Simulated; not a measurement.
CH7NSi at 12 levels of theory: results, times and hardware

CH7NSi has 10 atoms, and is taken here as neutral and with spin multiplicity 1. A run at the CCSD(T)/def2-TZVPP level (202 basis functions) needed 42 s, on 2 threads of an Arm Neoverse V2.

Neighbour distances include: Si–N 1.72 Å, C–N 1.45 Å, Si–H 1.49 to 1.50 Å, N–H 1.01 Å. The geometry need not be a minimum. Single points, computed with an electronic-structure code. Each run used 2 threads of an Arm Neoverse V2.

Method     Basis                       Energy (hartree)  Correlation energy (hartree)  HOMO–LUMO gap (eV)  Wall time  Notes
BLYP-D4    def2-TZVPP (202 functions)  −386.57358        –                             –                   1.8 s
PBE-D4     def2-TZVPP (202 functions)  −386.33394        –                             –                   1.7 s
B97M-V     def2-TZVPP (202 functions)  −386.53045        –                             –                   8.0 s
r²SCAN-D4  def2-TZVPP (202 functions)  −386.52851        –                             –                   3.6 s
HF         STO-3G (26 functions)       −380.82138        –                             –                   0.10 s
B3LYP-D4   def2-TZVPP (202 functions)  −386.65594        –                             –                   2.0 s
PBE0-D4    def2-TZVPP (202 functions)  −386.37836        –                             7.27                2.2 s
ωB97M-V    def2-TZVPP (202 functions)  −386.53441        –                             –                   7.0 s
PBE-QIDH   def2-TZVPP (202 functions)  −386.27828        –                             –                   3.9 s      7 frozen orbitals
MP2        def2-QZVPP (394 functions)  −385.95915        −0.55927                      –                   15 s       7 frozen orbitals
RPA@PBE    def2-TZVPP (202 functions)  −386.26642        −0.91816                      –                   3.8 s      7 frozen orbitals
CCSD(T)    def2-TZVPP (202 functions)  −385.97073        −0.58521                      –                   42 s       7 frozen orbitals

On like hardware and at like settings, PBE-QIDH/def2-TZVPP took about 2.3 times as long as PBE-D4/def2-TZVPP, RPA@PBE/def2-TZVPP about 2.2 times and CCSD(T)/def2-TZVPP about 24 times. No ratio to PBE-D4/def2-TZVPP is drawn for MP2/def2-QZVPP, since the runs differ in settings.

The CCSD(T)/def2-TZVPP run was launched with:
    dft run in.yaml --threads 2 --pin off --events-out ev --progress --plain --max-ram 4352MiB

Times are wall-clock times, each measured once on a host shared with other jobs, which makes it rough. The times of the program are those of a development build of December 2026. Unless noted, its times include a search for a lower state from other starts. The results hold for the settings shown, and need not be converged.
